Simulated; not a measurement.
# C2H4Ga2: results and run times by method

C2H4Ga2 has 8 atoms, and is taken here as neutral and with spin multiplicity 1. A run at the r²SCAN-D4/def2-SVP level (112 basis functions) needed 1.5 s, on 2 threads of an Intel Xeon 6975P-C (Granite Rapids).

Neighbour distances include: Ga–Ga 2.75 Å, Ga–C 2.07 to 2.37 Å, C–C 1.22 Å, Ga–H 1.54 to 1.62 Å. Single points, run with an electronic-structure code. Each run used 2 threads of an Intel Xeon 6975P-C (Granite Rapids).
- r²SCAN-D4 (def2-SVP, 112 functions; no search from other starts): 1.5 s; energy −3927.62222 hartree, HOMO–LUMO gap 4.49 eV
- HF (STO-3G, 50 functions): 1.7 s; energy −3878.72189 hartree

No ratio is drawn from the two times, since the runs differ in settings.

The r²SCAN-D4/def2-SVP run was launched with `dft run input.yaml --threads 2 --pin off --max-ram 4350MiB --events-out events.jsonl --progress --plain --runs-dir runs`.

Each time is the wall time of a single run on a host shared with other jobs, which makes it rough. The program was a development build of December 2026, and later builds may differ in speed. Unless noted, its times include a search for a lower state from other starts. The results hold for the settings shown, and need not be converged.
